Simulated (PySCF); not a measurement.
# How long does PBE0 take for BeH2F?

BeH2F has 4 atoms, and is taken here with a charge of −1 and with spin multiplicity 1. An NMR calculation at the PBE0/aug-pcSseg-2 level (128 basis functions) needed 10 s in PySCF, on 1 thread of an Arm Neoverse N1.

Neighbour distances: Be–F 1.47 Å, Be–H 1.43 Å. NMR calculation with field gradients and a triplet excitation, computed with PySCF 2.14.0 (with in-house routines). Settings: aug-pcSseg-2 (128 functions); density fitting. PBE0 took 10 s on 1 thread of an Arm Neoverse N1. Result: mean H shielding 27.06 ppm, HOMO–LUMO gap 4.25 eV.

Another geometry was used too. Neighbour distances: Be–F 1.47 Å, Be–H 1.43 to 1.44 Å. TDDFT calculation with polarisability, computed with PySCF 2.14.0 (with in-house routines). Settings: def2-TZVPD (80 functions); density fitting. CAM-B3LYP (6 singlets and 2 triplets) took 3.3 s on 1 thread of an Arm Neoverse N1. Result: lowest singlet excitation 4.44 eV, HOMO–LUMO gap 7.09 eV.

Each time is the wall time of a single run on a shared host, where other jobs can slow it. Results belong to these settings; their convergence is not shown here.
